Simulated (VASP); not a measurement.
Timings for Ge9H12: PBEsol and HSE06

The system is a wire of composition Ge9H12. A run at the HSE06 level (21 atoms, 1×1×4 k mesh) took 20 min in VASP, with 4 MPI ranks on an Intel Xeon Platinum 8559C (Emerald Rapids).

Cell: 21 atoms, edges of 19.400, 19.400 and 5.676 Å, angles of 90°. Single points with forces and stress, computed with VASP 6.6.1. Settings: plane waves to 410 eV with PAW (Ge_d, H); no spin polarisation.

Method  k mesh  Gap (eV)  Largest force (eV/Å)  Wall time  Hardware                                                 Notes
PBEsol  1×1×6   3.91      0.049                 18 min     1 MPI rank, AMD EPYC (Zen 5)
HSE06   1×1×4   4.92      0.320                 20 min     4 MPI ranks, Intel Xeon Platinum 8559C (Emerald Rapids)  PRECFOCK = Fast; also fields on a grid

No ratio is drawn from the two times, since the runs differ in hardware and settings. The time of HSE06 includes a first step with PBE, which took 2.8 min.

Each step of the HSE06 run was launched with:
    mpirun -np 4 vasp_std > vasp.out

Times are wall-clock times, each measured once on a shared host, where other jobs can slow it. Gaps lie between the cell's highest filled and lowest empty level on the k mesh. Results belong to these settings; their convergence is not shown here.
